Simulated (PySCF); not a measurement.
# C6H10N2: results and run times by method

C6H10N2 (SMILES CCc1[nH]ncc1C) has 18 atoms, and is taken here as neutral and with spin multiplicity 1. An NMR calculation at the PBE0/pcSseg-1 level (186 basis functions) took 66 s in PySCF, on 1 thread of an Intel Xeon at 2.7 GHz. Every run below took under five minutes.

Neighbour distances include: N–N 1.33 Å, C–N 1.32 to 1.35 Å, C–C 1.38 to 1.53 Å, N–H 1.01 Å. NMR calculations with field gradients, run with PySCF 2.14.0 (with in-house routines). Settings: density fitting.

| Method | Basis | Mean C shielding (ppm) | Mean H shielding (ppm) | HOMO–LUMO gap (eV) | Wall time | Hardware | Notes |
| --- | --- | --- | --- | --- | --- | --- | --- |
| OPBE | MINI (50 functions) | 161.9 | 27.61 | 5.58 | 8.7 s | 1 thread, Arm Neoverse V2 |  |
| PBE0 | pcSseg-1 (186 functions) | 110.8 | 28.53 | 7.24 | 66 s | 1 thread, Intel Xeon at 2.7 GHz | also fields on a grid |

No cost ratio is given, since the runs differ in hardware and settings.

Each time is the wall time of a single run on a host shared with other jobs, which makes it rough. The results hold for the settings shown, and need not be converged.
